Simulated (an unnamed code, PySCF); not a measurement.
CH5ClOSi: results and run times by method

CH5ClOSi has 9 atoms, and is taken here as neutral and with spin multiplicity 1. A run at the CCSD(T)/def2-TZVPP level (216 basis functions) finished in 42 s in the unnamed code, on 4 threads of an Arm Neoverse V2.

Neighbour distances include: Si–Cl 2.13 Å, Si–O 2.00 Å, C–O 1.44 Å, Si–H 1.53 Å. The geometry need not be a minimum. Single points, computed with the unnamed code. Hardware for each run: 4 threads of an Arm Neoverse V2.

Method     Basis                       Energy (hartree)  Correlation energy (hartree)  HOMO–LUMO gap (eV)  Wall time  Notes
BLYP-D4    def2-TZVPP (216 functions)  −866.07454        –                             –                   1.2 s
PBE-D4     def2-TZVPP (216 functions)  −865.63133        –                             –                   1.2 s
B97M-V     def2-TZVPP (216 functions)  −865.88484        –                             –                   6.0 s
r²SCAN-D4  def2-TZVPP (216 functions)  −865.97897        –                             –                   2.5 s
HF         STO-3G (33 functions)       −854.34947        –                             –                   0.10 s
B3LYP-D4   def2-TZVPP (216 functions)  −866.15410        –                             –                   1.6 s
PBE0-D4    def2-TZVPP (216 functions)  −865.70129        –                             5.08                1.7 s
ωB97M-V    def2-TZVPP (216 functions)  −866.01055        –                             –                   4.9 s
PBE-QIDH   def2-TZVPP (216 functions)  −865.51006        –                             –                   3.0 s      12 frozen orbitals
MP2        def2-QZVPP (404 functions)  −864.95888        −0.78786                      –                   10 s       12 frozen orbitals
RPA@PBE    def2-TZVPP (216 functions)  −865.31017        −1.21702                      –                   2.6 s      12 frozen orbitals
CCSD(T)    def2-TZVPP (216 functions)  −864.94968        −0.80599                      –                   42 s       12 frozen orbitals

On like hardware and at like settings, PBE-QIDH/def2-TZVPP took about 2.5 times as long as PBE-D4/def2-TZVPP, RPA@PBE/def2-TZVPP about 2.2 times and CCSD(T)/def2-TZVPP about 35 times. No ratio to PBE-D4/def2-TZVPP is drawn for MP2/def2-QZVPP, since the runs differ in settings.

Another geometry was used too. Neighbour distances include: Si–Cl 2.05 Å, Si–O 1.65 Å, C–O 1.40 Å, Si–H 1.49 Å. NMR calculations, run with PySCF 2.14.0 (with in-house routines). Settings: pcSseg-2 (228 functions); density fitting. Each run used 1 thread of an Arm Neoverse V1.

Method  Mean C shielding (ppm)  Mean H shielding (ppm)  HOMO–LUMO gap (eV)
PBE     124.8                   26.64                   6.18
PBE0    131.1                   26.91                   8.51

The CCSD(T)/def2-TZVPP run was launched with:
    dft run in.yaml --threads 4 --pin off --events-out ev --progress --plain --max-ram 9574MiB

Times are wall-clock times, each measured once on a shared host, where other jobs can slow it. The unnamed code was a development build of December 2026, and later builds may differ in speed. Unless noted, its times include a search for a lower state from other starts. The results hold for the settings shown, and need not be converged.
